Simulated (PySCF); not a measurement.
# Timings for C5H10BNO: KT2 and PBE0

C5H10BNO (SMILES CCB(CC)N=C=O) has 18 atoms, and is taken here as neutral and with spin multiplicity 1. An NMR calculation at the PBE0/pcSseg-1 level (186 basis functions) finished in 41 s in PySCF, on 1 thread of an Arm Neoverse V1. Every run below took under a minute.

Neighbour distances include: C–O 1.17 Å, C–N 1.20 Å, B–N 1.43 Å, C–C 1.54 Å. NMR calculations, computed with PySCF 2.14.0 (with in-house routines). Settings: pcSseg-1 (186 functions); density fitting. Each run used 1 thread of an Arm Neoverse V1.
- KT2: 42 s; mean C shielding 145.4 ppm, mean H shielding 30.15 ppm, HOMO–LUMO gap 4.36 eV
- PBE0 (also field gradients and fields on a grid): 41 s; mean C shielding 145.8 ppm, mean H shielding 30.27 ppm, HOMO–LUMO gap 6.59 eV

No ratio is drawn from the two times, since the runs differ in settings.

Each time is the wall time of a single run on a host shared with other jobs, which makes it rough. Results belong to these settings; their convergence is not shown here.
